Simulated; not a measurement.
# TaSi7 at 3 levels of theory: results, times and hardware

TaSi7 has 8 atoms, and is taken here with a charge of +1 and with spin multiplicity 3, which need not be its ground state. A run at the PBE0-D4/def2-TZVP level (299 basis functions) needed 86 s, on 4 threads of an Arm Neoverse V1. Every run below took under five minutes.

Neighbour distances: Ta–Si 2.46 to 2.78 Å, Si–Si 2.28 to 2.65 Å. Single points, computed with an electronic-structure code. Settings: def2-TZVP (299 functions); unrestricted; no search from other starts; core potential. Each one ran with 4 threads of an Arm Neoverse V1.
- PBE-D4 (started from an earlier run): 18 s; energy −2082.26843 hartree
- r²SCAN-D4 (started from an earlier run): 57 s; energy −2083.05388 hartree
- PBE0-D4: 86 s; energy −2082.36386 hartree

No ratio to PBE-D4 is drawn for r²SCAN-D4 or PBE0-D4, because of different settings or a start from an earlier run.

The PBE0-D4 run was launched with `dft run in.yaml --threads 4 --pin off --events-out ev --progress --plain --max-ram 6963MiB`.

Each time is the wall time of a single run on a shared host, where other jobs can slow it. The program was a development build of December 2026, and later builds may differ in speed. The results hold for the settings shown, and need not be converged.
